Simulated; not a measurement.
# Timings for SiN2H4F2: r²SCAN, CCSD(T) and more

SiN2H4F2 (SMILES N=[Si-]([NH3+])(F)F) has 9 atoms, and is taken here as neutral and with spin multiplicity 1. A run at the CCSD(T)/def2-SVP level (94 basis functions) needed 26 s, on 1 thread of an AMD EPYC (Zen 3). Every run below took under a minute.

Neighbour distances: Si–F 1.63 Å, Si–N 1.59 to 1.92 Å, N–H 1.01 to 1.03 Å. Single points, run with an electronic-structure code. Each run used 1 thread of an AMD EPYC (Zen 3).

| Method | Basis | Energy (hartree) | Correlation energy (hartree) | HOMO–LUMO gap (eV) | Dipole (D) | Wall time | Notes |
| --- | --- | --- | --- | --- | --- | --- | --- |
| PBE0 | def2-TZVPD (233 functions) | −600.95206 | – | 5.64 | 5.18 | 30 s | also forces |
| MP2 | def2-TZVPP (222 functions) | −600.39318 | −1.05532 | – | – | 16 s | 9 frozen orbitals |
| CCSD(T) | def2-SVP (94 functions) | −599.67925 | −0.85655 | – | – | 26 s | 9 frozen orbitals |

No ratio to PBE0/def2-TZVPD is drawn for MP2/def2-TZVPP or CCSD(T)/def2-SVP, since the runs differ in settings.

Another geometry was used too. Neighbour distances: Si–F 1.62 Å, Si–N 1.61 to 1.92 Å, N–H 1.00 to 1.01 Å. Single point, computed with an electronic-structure code. Settings: def2-SVP (94 functions); no search from other starts. r²SCAN-D4 took 4.8 s on 1 thread of an AMD EPYC (Zen 3). Result: energy −600.71246 hartree, HOMO–LUMO gap 5.03 eV.

The CCSD(T)/def2-SVP run was launched with `dft run input.yaml --threads 1 --pin off --max-ram 2610MiB --events-out events.jsonl --progress --plain --runs-dir runs`.

Each time is the wall time of a single run on a shared host, where other jobs can slow it. The program was a development build of December 2026, and later builds may differ in speed. Unless noted, its times include a search for a lower state from other starts. The results hold for the settings shown, and need not be converged.
